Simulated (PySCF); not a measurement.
# The cost of calculations on ErOCl

ErOCl has 3 atoms, and is taken here as neutral and with spin multiplicity 1. A run at the TPSSh level (65 basis functions) took 1.7 s in PySCF, on 2 threads of an Arm Neoverse V2, building on an earlier run. Every run below took under ten seconds.

Neighbour distances: Er–Cl 2.49 Å, Er–O 1.80 Å. Single points with forces, run with PySCF 2.14.0. Settings: Er lcecp-1-SVP with ECP57, O def2-SVP, Cl def2-SVP (65 functions); density fitting; 11 f electrons in the core, outside the multiplicity; started from an earlier run. Each one ran with 2 threads of an Arm Neoverse V2.
- revPBE: 1.7 s; energy −573.49441 hartree, HOMO–LUMO gap 2.32 eV, dipole 6.88 D
- TPSSh: 1.7 s; energy −573.57137 hartree, HOMO–LUMO gap 3.30 eV, dipole 7.30 D

No cost ratio is given, because of a start from an earlier run.

The TPSSh run was launched with `OMP_NUM_THREADS=2 python run.py`.

Times are wall-clock times, each measured once on a shared host, where other jobs can slow it. Results belong to these settings; their convergence is not shown here.
